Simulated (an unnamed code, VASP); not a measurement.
# How long does HSE06 take for Sc2PN?

The system is a crystal of composition Sc2PN. A run at the HSE06 level (4 atoms, 4×4×2 k mesh) finished in 12 min in VASP, with 1 MPI rank on an AMD EPYC (Zen 5).

Cell: 4 atoms, space group P4/mmm, edges of 3.495, 3.495 and 4.988 Å, angles of 90°, 15.23 Å³ per atom. Single points with forces and stress, computed with VASP 6.6.1. Settings: no spin polarisation.
- PBE (plane waves to 600 eV with PAW (N, P, Sc_sv); 6×6×4 mesh): 40 s with 1 MPI rank on an AMD EPYC (Zen 5); no gap, pressure 0.7 GPa
- r²SCAN (plane waves to 520 eV with PAW (N, P, Sc_sv); 6×6×6 mesh): 2.0 min with 1 MPI rank on an Intel Xeon Platinum 8488C (Sapphire Rapids); no gap, pressure 0.6 GPa
- HSE06 (plane waves to 520 eV with PAW (N, P, Sc_sv); 4×4×2 mesh): 12 min with 1 MPI rank on an AMD EPYC (Zen 5); no gap, pressure −0.5 GPa

No ratio to PBE is drawn for r²SCAN or HSE06, since the runs differ in hardware or settings. The times of r²SCAN and HSE06 include a first step with PBE, which took 29 s and 16 s.

Starting cell: 4 atoms, space group P4/mmm, edges of 3.496, 3.496 and 5.001 Å, angles of 90°, 15.28 Å³ per atom. Relaxation of cell and atoms, run with the unnamed code. Settings: plane waves to 500 eV with PAW; a 6×6×6 k mesh; no spin polarisation; r²SCAN. Result: relaxed volume 15.23 Å³/atom, no gap.

Each step of the HSE06 run was launched with `mpirun -np 1 vasp_std > vasp.out`.

Each time is the wall time of a single run on a shared host, where other jobs can slow it. The unnamed code was a development build of December 2026. The 4×4×2 mesh is coarse, and a denser one would cost more. The results hold for the settings shown, and need not be converged.
